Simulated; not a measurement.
# The cost of calculations on MgGa11HO18

The system is a supercell of composition MgGa11HO18. A run at the HSE06 level (31 atoms, 1×1×1 shifted k mesh) took 28 s, on 8 threads of an Arm Neoverse V1, building on an earlier run.

Cell: 31 atoms, edges of 9.250, 5.877 and 6.416 Å, angles of 103.3°, 103.9° and 90°, 10.61 Å³ per atom. Single points with forces, computed with an electronic-structure code. Settings: a 1×1×1 shifted k mesh; no spin polarisation. Hardware for each run: 8 threads of an Arm Neoverse V1.
- LDA (plane waves to 420 eV with PAW (an earlier set)): 2.8 s; gap 4.15 eV, largest force 0.390 eV/Å
- PBE (plane waves to 550 eV with PAW (an earlier set)): 4.1 s; gap 4.27 eV, largest force 0.006 eV/Å
- r²SCAN (plane waves to 500 eV with PAW (an earlier set)): 5.5 s; gap 4.91 eV, largest force 0.309 eV/Å
- HSE06 (plane waves to 420 eV with PAW (an earlier set); started from an earlier run; also populations and analysis of states): 28 s; gap 6.17 eV, largest force 0.506 eV/Å

No ratio to PBE is drawn for r²SCAN or HSE06, since the runs differ in settings. The gap is 2.02 eV wider with HSE06 than with LDA. At one k point in this cell, the results of HSE06 may be off.

The HSE06 run was launched with `dft run input.yaml --threads 8 --pin off --max-ram 18841MiB --backend cpu --events-out ev --progress --plain --runs-dir out`.

Times are wall-clock times, each measured once on a shared host, where other jobs can slow it. The times of the program are those of a development build of December 2026. Gaps lie between the cell's highest filled and lowest empty level on the k mesh. The 1×1×1 mesh is coarse, and a denser one would cost more. Results belong to these settings; their convergence is not shown here.
